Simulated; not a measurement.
# What PBE and CCSD(T) cost for GeSi4H12

GeSi4H12 has 17 atoms, and is taken here with a charge of +1 and with spin multiplicity 2. A run at the CCSD(T)/def2-TZVPP level (384 basis functions) finished in 99 s, on one NVIDIA H100 GPU and 2 threads of an AMD EPYC 7R13 (Zen 3). Every run below took under five minutes.

Neighbour distances: Ge–Si 2.38 Å, Si–H 1.49 Å. Single points, run with an electronic-structure code. Settings: unrestricted. Each run used one NVIDIA H100 GPU and 2 threads of an AMD EPYC 7R13 (Zen 3).

| Method | Basis | Energy (hartree) | Correlation energy (hartree) | Wall time | Notes |
| --- | --- | --- | --- | --- | --- |
| PBE-D4 | def2-TZVPP (384 functions) | −3240.97319 | – | 16 s |  |
| r²SCAN-D4 | def2-TZVPP (384 functions) | −3241.77917 | – | 25 s |  |
| B3LYP-D4 | def2-TZVPP (384 functions) | −3242.06158 | – | 13 s |  |
| PBE0-D4 | def2-TZVPP (384 functions) | −3241.14575 | – | 17 s |  |
| ωB97M-V | def2-TZVPP (384 functions) | −3241.64189 | – | 16 s |  |
| B2PLYP | def2-TZVPP (384 functions) | −3241.01588 | – | 28 s | 29 frozen orbitals |
| MP2 | def2-QZVPP (729 functions) | −3238.93821 | −1.04988 | 19 s | 29 frozen orbitals |
| CCSD(T) | def2-TZVPP (384 functions) | −3238.68725 | −0.87694 | 99 s | 29 frozen orbitals |

No ratio to PBE-D4/def2-TZVPP is drawn for the higher levels, because of different settings or searches for a lower state.

The CCSD(T)/def2-TZVPP run was launched with `dft run in.yaml --threads 2 --pin off --events-out ev --progress --plain --max-ram 22528MiB --backend cuda --devices 0, --max-vram 18GiB`.

Each time is the wall time of a single run on a host shared with other jobs, which makes it rough. Other jobs may have used the GPU too. The program was a development build of December 2026, and later builds may differ in speed. Unless noted, its times include a search for a lower state from other starts. The results hold for the settings shown, and need not be converged.
